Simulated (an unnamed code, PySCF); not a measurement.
# The cost of calculations on C5H8

C5H8 (SMILES C=C1CCC1) has 13 atoms, and is taken here as neutral and with spin multiplicity 1. A run at the CCSD(T)/def2-TZVPP level (267 basis functions) needed 94 s in the unnamed code, on 4 threads of an Intel Xeon Platinum 8375C (Ice Lake).

Neighbour distances: C–C 1.32 to 1.55 Å, C–H 1.08 to 1.09 Å. Single points, computed with the unnamed code. Each one ran with 4 threads of an Intel Xeon Platinum 8375C (Ice Lake).

| Method | Basis | Energy (hartree) | Correlation energy (hartree) | HOMO–LUMO gap (eV) | Dipole (D) | Wall time | Notes |
| --- | --- | --- | --- | --- | --- | --- | --- |
| LDA | def2-TZVPP (267 functions) | −193.51962 | – | 5.15 | – | 1.1 s |  |
| BLYP-D4 | def2-TZVPP (267 functions) | −195.27796 | – | 5.18 | – | 1.5 s |  |
| B97M-V | def2-TZVPP (267 functions) | −195.37299 | – | 5.66 | – | 5.5 s |  |
| r²SCAN-D4 | def2-TZVPP (267 functions) | −195.24178 | – | 5.65 | 0.63 | 3.1 s | also forces |
| HSE06-D4 | def2-TZVPP (267 functions) | −195.11833 | – | 6.52 | – | 2.3 s |  |
| LC-ωPBE | def2-TZVPP (267 functions) | −195.23670 | – | 12.29 | – | 2.0 s |  |
| PBE0-D4 | def2-TZVPP (267 functions) | −195.13107 | – | 7.30 | – | 2.0 s |  |
| PBE-QIDH | def2-TZVPP (267 functions) | −195.09295 | – | – | – | 4.1 s | 5 frozen orbitals |
| MP2 | def2-QZVPP (525 functions) | −194.90489 | −0.88172 | – | – | 23 s | 5 frozen orbitals |
| RPA@PBE | def2-TZVPP (267 functions) | −195.34807 | −1.37877 | – | – | 4.8 s | 5 frozen orbitals |
| CCSD(T) | def2-TZVPP (267 functions) | −194.92738 | −0.91284 | – | – | 94 s | 5 frozen orbitals |

At the same numerical settings on the same kind of machine, PBE-QIDH/def2-TZVPP took about 3.7 times as long as LDA/def2-TZVPP, RPA@PBE/def2-TZVPP about 4.3 times and CCSD(T)/def2-TZVPP about 85 times. No ratio to LDA/def2-TZVPP is drawn for r²SCAN-D4/def2-TZVPP or MP2/def2-QZVPP, since the runs differ in settings.

Another geometry was used too. Neighbour distances: C–C 1.32 to 1.54 Å, C–H 1.08 to 1.09 Å. The geometry need not be a minimum. Single points, computed with PySCF 2.14.0. Settings: 6-31G* (86 functions). Hardware for each run: 1 thread of an Intel Xeon at 2.7 GHz.

| Method | Energy (hartree) | Correlation energy (hartree) | HOMO–LUMO gap (eV) | Dipole (D) | Notes |
| --- | --- | --- | --- | --- | --- |
| PBE | −195.01091 | – | 5.29 | 0.54 |  |
| r²SCAN | −195.15540 | – | 5.72 | 0.55 |  |
| B3LYP | −195.28961 | – | 7.04 | 0.52 |  |
| B2PLYP | −195.03818 | – | – | – | 5 frozen orbitals |
| CCSD(T) | −194.64968 | −0.70877 | – | – | 5 frozen orbitals |

The CCSD(T)/def2-TZVPP run was launched with `dft run in.yaml --threads 4 --pin off --events-out ev --progress --plain --max-ram 10444MiB`.

Times are wall-clock times, each measured once on a shared host, where other jobs can slow it. The times of the unnamed code are those of a development build of December 2026. Unless noted, its times include a search for a lower state from other starts. Results belong to these settings; their convergence is not shown here.
